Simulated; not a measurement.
What r²SCAN and CCSD(T) cost for C5H7PS

C5H7PS (SMILES CCc1cpcs1) has 14 atoms, and is taken here as neutral and with spin multiplicity 1. A run at the CCSD(T)/def2-SVP level (141 basis functions) needed 25 s, on 4 threads of an Arm Neoverse V1. Every run below took under a minute.

Neighbour distances: C–S 1.72 to 1.74 Å, C–P 1.72 to 1.78 Å, C–C 1.37 to 1.53 Å, C–H 1.09 to 1.10 Å. Single points, run with an electronic-structure code. Hardware for each run: 4 threads of an Arm Neoverse V1.

Method   Basis                       Energy (hartree)  Correlation energy (hartree)  Wall time  Notes
MP2      def2-TZVPP (337 functions)  −932.90778        −1.15265                      11 s       15 frozen orbitals
CCSD(T)  def2-SVP (141 functions)    −932.31682        −1.03329                      25 s       15 frozen orbitals

No cost ratio is given, since the runs differ in settings.

Another geometry was used too. Neighbour distances: C–S 1.71 to 1.73 Å, C–P 1.70 to 1.77 Å, C–C 1.35 to 1.53 Å, C–H 1.08 to 1.09 Å. Single point, computed with an electronic-structure code. Settings: def2-SVP (141 functions); no search from other starts. r²SCAN-D4 took 2.1 s on 4 threads of an Arm Neoverse V1. Result: energy −933.74267 hartree.

The CCSD(T)/def2-SVP run was launched with:
    dft run input.yaml --threads 4 --pin off --max-ram 7830MiB --events-out events.jsonl --progress --plain --runs-dir runs

Times are wall-clock times, each measured once on a host shared with other jobs, which makes it rough. The program was a development build of December 2026, and later builds may differ in speed. Unless noted, its times include a search for a lower state from other starts. The results hold for the settings shown, and need not be converged.
